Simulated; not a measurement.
# The cost of calculations on AlSiH4SF

AlSiH4SF (SMILES [F][AlH][S][SiH3]) has 8 atoms, and is taken here as neutral and with spin multiplicity 1. A run at the CCSD(T)/def2-TZVPP level (213 basis functions) took 82 s, on 2 threads of an Arm Neoverse V1. Every run below took under five minutes.

Neighbour distances include: Si–S 2.14 Å, Al–S 2.17 Å, Al–F 1.65 Å, Si–H 1.48 to 1.49 Å. Single points, computed with an electronic-structure code. Hardware for each run: 2 threads of an Arm Neoverse V1.

| Method | Basis | Energy (hartree) | Correlation energy (hartree) | HOMO–LUMO gap (eV) | Dipole (D) | Wall time | Notes |
| --- | --- | --- | --- | --- | --- | --- | --- |
| BLYP-D4 | def2-TZVPP (213 functions) | −1032.57291 | – | 4.93 | – | 2.9 s |  |
| revPBE-D4 | def2-TZVPP (213 functions) | −1032.36544 | – | 5.06 | – | 2.9 s |  |
| B97M-V | def2-TZVPP (213 functions) | −1032.30890 | – | 5.51 | – | 12 s |  |
| r²SCAN-D4 | def2-TZVPP (213 functions) | −1032.45491 | – | 5.59 | 1.90 | 8.0 s | also forces |
| HSE06-D4 | def2-TZVPP (213 functions) | −1032.08052 | – | 6.15 | – | 4.6 s |  |
| PBE0-D4 | def2-TZVPP (213 functions) | −1032.10526 | – | 6.91 | – | 4.0 s |  |
| ωB97X-V | def2-TZVPP (213 functions) | −1032.39525 | – | 11.10 | – | 12 s |  |
| B2PLYP | def2-TZVPP (213 functions) | −1032.15811 | – | – | – | 7.0 s | 16 frozen orbitals |
| MP2 | def2-QZVPP (387 functions) | −1031.09147 | −0.68570 | – | – | 21 s | 16 frozen orbitals |
| RPA@PBE | def2-TZVPP (213 functions) | −1031.38554 | −1.07041 | – | – | 6.5 s | 16 frozen orbitals |
| CCSD(T) | def2-TZVPP (213 functions) | −1031.06925 | −0.69605 | – | – | 82 s | 16 frozen orbitals |

At the same numerical settings on the same kind of machine, B2PLYP/def2-TZVPP took about 2.4 times as long as BLYP-D4/def2-TZVPP, RPA@PBE/def2-TZVPP about 2.2 times and CCSD(T)/def2-TZVPP about 28 times. No ratio to BLYP-D4/def2-TZVPP is drawn for r²SCAN-D4/def2-TZVPP or MP2/def2-QZVPP, since the runs differ in settings.

The CCSD(T)/def2-TZVPP run was launched with `dft run in.yaml --threads 2 --pin off --events-out ev --progress --plain --max-ram 4352MiB`.

Times are wall-clock times, each measured once on a host shared with other jobs, which makes it rough. The times of the program are those of a development build of December 2026. Unless noted, its times include a search for a lower state from other starts. Results belong to these settings; their convergence is not shown here.
